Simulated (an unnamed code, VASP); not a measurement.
What r²SCAN cost for Ca7LaF16

The system is a supercell of composition Ca7LaF16 with a charge of +1 per cell. A relaxation of the atoms at the r²SCAN level (24 atoms, 2×2×2 k mesh) took 13 s in the unnamed code, on 8 threads of an Arm Neoverse V1.

Starting cell: 24 atoms, edges of 7.692 Å, angles of 60°, 13.41 Å³ per atom. Relaxation of the atoms, computed with the unnamed code. Further output: fields on a grid. Settings: plane waves to 500 eV with PAW; a 2×2×2 k mesh; no spin polarisation. r²SCAN took 13 s on 8 threads of an Arm Neoverse V1. Result: gap 7.60 eV.

Another structure of this composition: 24 atoms, edges of 7.724 Å, angles of 60°, 13.58 Å³ per atom. Single point with forces and stress, run with VASP 6.6.1. Settings: plane waves to 520 eV with PAW (Ca_sv, F, La); a 3×3×3 k mesh; no spin polarisation; PBE. Result: largest force 0.031 eV/Å.

The r²SCAN run was launched with:
    dft run input.yaml --threads 8 --pin off --max-ram 16384MiB --backend cpu --events-out ev --progress --plain --runs-dir out

Each time is the wall time of a single run on a shared host, where other jobs can slow it. The unnamed code was a development build of December 2026, and later builds may differ in speed. Gaps lie between the cell's highest filled and lowest empty level on the k mesh. The results hold for the settings shown, and need not be converged.
